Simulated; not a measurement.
# Timings for NiCu2: PBE, RPA@PBE and more

NiCu2 has 3 atoms, and is taken here as neutral and with spin multiplicity 3, which need not be its ground state. A run at the RPA@PBE/def2-TZVP level (135 basis functions) needed 20 s, on 4 threads of an Arm Neoverse V1, building on an earlier run.

Neighbour distances: Cu–Cu 2.63 Å, Ni–Cu 2.30 Å. Single points, computed with an electronic-structure code. Settings: unrestricted; no search from other starts. Each one ran with 4 threads of an Arm Neoverse V1.

| Method | Basis | Energy (hartree) | Correlation energy (hartree) | Wall time | Notes |
| --- | --- | --- | --- | --- | --- |
| PBE-D4 | def2-TZVP (135 functions) | −4788.66110 | – | 15 s | started from an earlier run |
| B97M-V | def2-TZVP (135 functions) | −4788.36395 | – | 40 s | started from an earlier run |
| r²SCAN-D4 | def2-TZVP (135 functions) | −4789.32293 | – | 21 s | started from an earlier run |
| HF | STO-3G (54 functions) | −4731.36015 | – | 2.0 s |  |
| B3LYP-D4 | def2-TZVP (135 functions) | −4789.51710 | – | 12 s | started from an earlier run |
| PBE0-D4 | def2-TZVP (135 functions) | −4788.63382 | – | 40 s | started from an earlier run |
| ωB97M-V | def2-TZVP (135 functions) | −4789.08597 | – | 2.5 min | started from an earlier run |
| RPA@PBE | def2-TZVP (135 functions) | −4786.37933 | −1.91508 | 20 s | 23 frozen orbitals; started from an earlier run |

No ratio to PBE-D4/def2-TZVP is drawn for the higher levels, because of a start from an earlier run. ⟨S²⟩ of the unrestricted determinant reaches 6.09, against 2.00 for a pure spin state.

The RPA@PBE/def2-TZVP run was launched with `dft run in.yaml --threads 4 --pin off --events-out ev --progress --plain --max-ram 3916MiB`.

Times are wall-clock times, each measured once on a host shared with other jobs, which makes it rough. The times of the program are those of a development build of December 2026. The results hold for the settings shown, and need not be converged.
